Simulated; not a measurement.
# The cost of calculations on CaSi63C63

The system is a supercell of composition CaSi63C63 with a charge of +1 per cell. A run at the HSE06 level (127 atoms, 1×1×1 shifted k mesh) finished in 92 s, on one NVIDIA H100 GPU and 4 threads of an AMD EPYC 7R13 (Zen 3), building on an earlier run. Every run below took under five minutes.

Cell: 127 atoms, edges of 12.388 Å, angles of 60°, 10.58 Å³ per atom. Single points with forces, computed with an electronic-structure code. Settings: spin-polarised; total moment held. Each run used one NVIDIA H100 GPU and 4 threads of an AMD EPYC 7R13 (Zen 3).

| Method | Basis | k mesh | Gap (eV) | Largest force (eV/Å) | Net moment (μB) | Wall time | Notes |
| --- | --- | --- | --- | --- | --- | --- | --- |
| PBE | PAW (an earlier set), 420 eV | 1×1×1 shifted | 0.14 | 0.032 | 1.00 | 6.0 s | started from an earlier run |
| r²SCAN | PAW (an earlier set), 500 eV | 2×2×2 shifted | 0.13 | 0.254 | 1.00 | 24 s |  |
| HSE06 | PAW (an earlier set), 420 eV | 1×1×1 shifted | – | 0.281 | – | 92 s | started from an earlier run; also populations, field gradients and analysis of states |

No ratio to PBE is drawn for r²SCAN or HSE06, since the runs differ in settings. At one k point in this cell, the results of HSE06 may be off.

Times are wall-clock times, each measured once on a shared host, where other jobs can slow it. Other jobs may have used the GPU too. The program was a development build of December 2026, and later builds may differ in speed. With spin, its times can include a search for a lower state. Gaps lie between the cell's highest filled and lowest empty level on the k mesh. The results hold for the settings shown, and need not be converged.
